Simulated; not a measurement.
# What PBE and CCSDT(Q) cost for AlGeHO

AlGeHO has 4 atoms, and is taken here with a charge of +1 and with spin multiplicity 4, which need not be its ground state. A run at the CCSDT(Q)/cc-pVDZ level (64 basis functions) needed 70 s, on 1 thread of an Arm Neoverse V1. Every run below took under five minutes.

Neighbour distances: Al–Ge 2.42 Å, Al–O 1.65 Å, O–H 0.95 Å. Single points, computed with an electronic-structure code. Settings: cc-pVDZ (64 functions); unrestricted. Hardware for each run: 1 thread of an Arm Neoverse V1.

| Method | Energy (hartree) | Correlation energy (hartree) | Wall time | Notes |
| --- | --- | --- | --- | --- |
| PBE | −2394.37735 | – | 7.0 s |  |
| r²SCAN | −2394.83643 | – | 9.0 s | also forces |
| HF | −2392.44725 | – | 2.2 s |  |
| B3LYP | −2394.96653 | – | 3.5 s |  |
| CAM-B3LYP | −2394.99550 | – | 4.2 s |  |
| r²SCANh | −2394.82270 | – | 7.5 s |  |
| B2PLYP | −2394.31229 | – | 4.9 s | 20 frozen orbitals |
| RPA@PBE | −2392.85917 | −0.44919 | 9.0 s | 20 frozen orbitals |
| CCSD(T) | −2392.74333 | −0.29607 | 16 s | 20 frozen orbitals; also forces |
| CCSDT(Q) | −2392.74538 | −0.29812 | 70 s | 20 frozen orbitals |

No ratio to PBE is drawn for the higher levels, because of different settings or searches for a lower state. CCSDT(Q) lies 2.05 millihartree below CCSD(T).

The CCSDT(Q) run was launched with `dft run in.yaml --threads 1 --pin off --events-out ev --progress --plain --max-ram 2393MiB`.

Times are wall-clock times, each measured once on a shared host, where other jobs can slow it. The program was a development build of December 2026, and later builds may differ in speed. Unless noted, its times include a search for a lower state from other starts. Results belong to these settings; their convergence is not shown here.
